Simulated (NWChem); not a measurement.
How long does B3LYP take for C2HCl2S?

C2HCl2S (SMILES [S-]C=C(Cl)Cl) has 6 atoms, and is taken here with a charge of −1 and with spin multiplicity 1. A run at the B3LYP/6-31G* level (89 basis functions) needed 31 s in NWChem, on 1 thread of an AMD EPYC 9R14 (Zen 4). Every run below took under a minute.

Neighbour distances: C–Cl 1.73 to 1.75 Å, C–S 1.69 Å, C–C 1.34 Å, C–H 1.09 Å. Single points with forces, computed with NWChem 7.3.0. Each run used 1 thread of an AMD EPYC 9R14 (Zen 4).

Method  Basis                  Energy (hartree)  HOMO–LUMO gap (eV)  Wall time  Notes
HF      3-21G (59 functions)   −1386.03838       11.84               3.6 s
B3LYP   6-31G* (89 functions)  −1395.41879       –                   31 s       Cartesian functions

No ratio is drawn from the two times, since the runs differ in settings.

The B3LYP/6-31G* run was launched with:
    nwchem struct.nw > struct.out

Each time is the wall time of a single run on a shared host, where other jobs can slow it. Results belong to these settings; their convergence is not shown here.
